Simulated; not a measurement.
# How long does r²SCAN take for AuAlCl4?

The system is a crystal of composition AuAlCl4. A relaxation of cell and atoms at the r²SCAN+rVV10 level (6 atoms, 6×6×4 k mesh) took 1.8 min, on 2 threads of an AMD EPYC (Zen 3).

Starting cell: 6 atoms, space group P4/mmm, edges of 4.882, 4.882 and 7.499 Å, angles of 90°, 29.78 Å³ per atom. Relaxation of cell and atoms, run with an electronic-structure code. Further output: fields on a grid. Settings: plane waves to 500 eV with PAW; a 6×6×4 k mesh; no spin polarisation. r²SCAN+rVV10 took 1.8 min on 2 threads of an AMD EPYC (Zen 3). Result: relaxed volume 30.49 Å³/atom, no gap.

Starting cell: 6 atoms, space group P1, edges of 4.336, 4.324 and 6.493 Å, angles of 90°, 90.8° and 89.7°, 20.29 Å³ per atom. Relaxation of cell and atoms, computed with an electronic-structure code. Settings: plane waves to 420 eV with PAW; a 4×4×4 k mesh; no spin polarisation. PBEsol took 3.7 min on 2 threads of an AMD EPYC (Zen 3). Result: relaxed volume 24.64 Å³/atom, gap 2.03 eV.

The r²SCAN+rVV10 run was launched with `dft run input.yaml --threads 2 --pin off --max-ram 2211MiB --backend cpu --events-out ev --progress --plain --runs-dir out`.

Times are wall-clock times, each measured once on a shared host, where other jobs can slow it. The times of the program are those of a development build of December 2026. Gaps are read on the k mesh, which can miss the band edges. Results belong to these settings; their convergence is not shown here.
